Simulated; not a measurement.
C4H8F2O: results and run times by method

C4H8F2O (SMILES CC(F)OCCF) has 15 atoms, and is taken here as neutral and with spin multiplicity 1. A run at the CCSD(T)/def2-TZVPP level (329 basis functions) needed 11 s, on one NVIDIA H100 GPU and 2 threads of an AMD EPYC 7R13 (Zen 3). Every run below took under a minute.

Neighbour distances: C–F 1.38 to 1.40 Å, C–O 1.37 to 1.41 Å, C–C 1.50 to 1.52 Å, C–H 1.09 to 1.10 Å. Single points, computed with an electronic-structure code. Each one ran with one NVIDIA H100 GPU and 2 threads of an AMD EPYC 7R13 (Zen 3).

Method     Basis                       Energy (hartree)  Correlation energy (hartree)  HOMO–LUMO gap (eV)  Dipole (D)  Wall time  Notes
PBE-D4     def2-TZVPP (329 functions)  −431.84958        –                             7.29                2.04        2.3 s      also forces
r²SCAN-D4  def2-TZVPP (329 functions)  −432.11144        –                             8.21                2.13        3.1 s      also forces
B3LYP-D4   def2-TZVPP (329 functions)  −432.34796        –                             9.26                2.18        2.4 s      also forces
PBE0-D4    def2-TZVPP (329 functions)  −431.87123        –                             9.83                –           2.3 s
ωB97X-V    def2-TZVPP (329 functions)  −432.19223        –                             14.24               –           3.6 s
B2PLYP     def2-TZVPP (329 functions)  −432.02268        –                             –                   –           3.0 s      7 frozen orbitals
MP2        def2-QZVPP (639 functions)  −431.59075        −1.52662                      –                   –           4.0 s      7 frozen orbitals
CCSD(T)    def2-TZVPP (329 functions)  −431.55434        −1.50952                      –                   –           11 s       7 frozen orbitals

No ratio to PBE-D4/def2-TZVPP is drawn for the higher levels, because of different settings or a GPU on a shared host.

Another geometry was used too. Neighbour distances: C–F 1.38 to 1.39 Å, C–O 1.38 to 1.41 Å, C–C 1.50 Å, C–H 1.09 to 1.10 Å. Single points, run with an electronic-structure code. Settings: def2-TZVPP (329 functions). Hardware for each run: 8 threads of an Arm Neoverse V1.

Method   Energy (hartree)  Correlation energy (hartree)  HOMO–LUMO gap (eV)  Wall time  Notes
LDA      −429.05111        –                             7.19                1.2 s
RPA@PBE  −432.20246        −2.23794                      –                   6.5 s      7 frozen orbitals

At the same numerical settings on the same kind of machine, RPA@PBE took about 5.2 times as long as LDA.

The CCSD(T)/def2-TZVPP run was launched with:
    dft run in.yaml --threads 2 --pin off --events-out ev --progress --plain --max-ram 22528MiB --backend cuda --devices 0, --max-vram 18GiB

Times are wall-clock times, each measured once on a shared host, where other jobs can slow it. Other jobs may have used the GPU too. The program was a development build of December 2026, and later builds may differ in speed. Unless noted, its times include a search for a lower state from other starts. The results hold for the settings shown, and need not be converged.
